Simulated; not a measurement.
# How long does PBE0 take for Hg3Se4?

Hg3Se4 has 7 atoms, and is taken here with a charge of −1 and with spin multiplicity 2. A run at the PBE0-D4/def2-SVP level (224 basis functions) took 30 s, on 4 threads of an Arm Neoverse V2. Every run below took under a minute.

Neighbour distances: Hg–Se 2.51 to 2.52 Å, Se–Se 2.38 Å. Single points, run with an electronic-structure code. Settings: def2-SVP (224 functions); unrestricted; no search from other starts; core potential. Each one ran with 4 threads of an Arm Neoverse V2.
- PBE-D4 (started from an earlier run): 12 s; energy −10064.42412 hartree
- HF (started from an earlier run): 29 s; energy −10055.89958 hartree
- PBE0-D4: 30 s; energy −10064.59613 hartree

No ratio to PBE-D4 is drawn for PBE0-D4, since the runs differ in settings. The highest filled level lies above zero in at least one run, where the extra charge is then held only by the finite basis.

The PBE0-D4 run was launched with `dft run in.yaml --threads 4 --pin off --events-out ev --progress --plain --max-ram 4787MiB`.

Times are wall-clock times, each measured once on a shared host, where other jobs can slow it. The program was a development build of December 2026, and later builds may differ in speed. The results hold for the settings shown, and need not be converged.
